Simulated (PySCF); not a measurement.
How long does PBE0 take for C6H3FN2?

C6H3FN2 (SMILES C=CC(C#N)=C(F)C#N) has 12 atoms, and is taken here as neutral and with spin multiplicity 1. An NMR calculation at the PBE0/pcSseg-1 level (168 basis functions) needed 48 s in PySCF, on 1 thread of an Intel Xeon at 2.5 GHz. Every run below took under a minute.

Neighbour distances: C–F 1.34 Å, C–N 1.14 to 1.15 Å, C–C 1.33 to 1.45 Å, C–H 1.08 Å. NMR calculation, computed with PySCF 2.14.0 (with in-house routines). Settings: 6-31G* (132 functions); density fitting. OPBE took 18 s on 1 thread of an Arm Neoverse V2. Result: mean C shielding 82.6 ppm, mean H shielding 26.11 ppm, HOMO–LUMO gap 3.08 eV.

Another geometry was used too. Neighbour distances: C–F 1.41 Å, C–N 1.14 Å, C–C 1.35 to 1.48 Å, C–H 1.09 to 1.11 Å. The geometry need not be a minimum. NMR calculation, run with PySCF 2.14.0 (with in-house routines). Settings: pcSseg-1 (168 functions); density fitting. PBE0 took 48 s on 1 thread of an Intel Xeon at 2.5 GHz. Result: mean C shielding 54.5 ppm, mean H shielding 24.61 ppm, HOMO–LUMO gap 4.85 eV.

Times are wall-clock times, each measured once on a shared host, where other jobs can slow it. Results belong to these settings; their convergence is not shown here.
